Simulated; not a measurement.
# Cd3S4: results and run times by method

Cd3S4 has 7 atoms, and is taken here with a charge of −1 and with spin multiplicity 2. A run at the RPA@PBE/def2-TZVPD level (304 basis functions) took 17 s, on 4 threads of an Intel Xeon 6975P-C (Granite Rapids), building on an earlier run. Every run below took under a minute.

Neighbour distances: Cd–Cd 3.06 Å, Cd–S 2.61 to 2.63 Å, S–S 2.09 to 2.10 Å. No bond of normal length joins Cd2S4 and Cd, which come within 3.15 Å. Single points, computed with an electronic-structure code. Settings: def2-TZVPD (304 functions); unrestricted; no search from other starts; core potential; started from an earlier run. Hardware for each run: 4 threads of an Intel Xeon 6975P-C (Granite Rapids).

| Method | Energy (hartree) | Correlation energy (hartree) | Wall time | Notes |
| --- | --- | --- | --- | --- |
| PBE-D4 | −2095.68300 | – | 6.5 s | also forces |
| r²SCAN-D4 | −2096.38181 | – | 14 s |  |
| BHLYP-D4 | −2096.04113 | – | 15 s |  |
| LC-ωPBE | −2095.84078 | – | 12 s |  |
| PBE0-D4 | −2095.75118 | – | 14 s |  |
| MP2 | −2093.11818 | −2.21994 | 19 s | 20 frozen orbitals |
| RPA@PBE | −2093.88769 | −3.13098 | 17 s | 20 frozen orbitals |

No ratio to PBE-D4 is drawn for the higher levels, since the runs differ in settings.

The RPA@PBE run was launched with `dft run in.yaml --threads 4 --pin off --events-out ev --progress --plain --max-ram 4787MiB`.

Each time is the wall time of a single run on a shared host, where other jobs can slow it. The program was a development build of December 2026, and later builds may differ in speed. The results hold for the settings shown, and need not be converged.
